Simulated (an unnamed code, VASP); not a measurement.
CaBiO3: PBEsol and r²SCAN

The system is a crystal of composition CaBiO3. A relaxation of cell and atoms at the r²SCAN+rVV10 level (10 atoms, 6×6×6 k mesh) needed 66 s in the unnamed code, on 4 threads of an Arm Neoverse V1.

Starting cell: 10 atoms, space group R-3, edges of 6.048 Å, angles of 58.1°, 14.96 Å³ per atom. Relaxation of cell and atoms, run with the unnamed code. Settings: plane waves to 500 eV with PAW; a 6×6×6 k mesh; no spin polarisation. r²SCAN+rVV10 took 66 s on 4 threads of an Arm Neoverse V1. Result: relaxed volume 14.88 Å³/atom, gap 0.11 eV.

The cell is the same as at the start above. Single point with forces, stress and fields on a grid, run with VASP 6.6.1. Settings: plane waves to 600 eV with PAW (Bi_d, Ca_sv, O); a 4×4×4 k mesh; no spin polarisation. PBEsol result: gap 0.20 eV, pressure 0.3 GPa, largest force 0.023 eV/Å.

The r²SCAN+rVV10 run was launched with:
    dft run input.yaml --threads 4 --pin off --max-ram 4608MiB --backend cpu --events-out ev --progress --plain --runs-dir out

Each time is the wall time of a single run on a shared host, where other jobs can slow it. The times of the unnamed code are those of a development build of December 2026. Gaps are read on the k mesh, which can miss the band edges. Results belong to these settings; their convergence is not shown here.
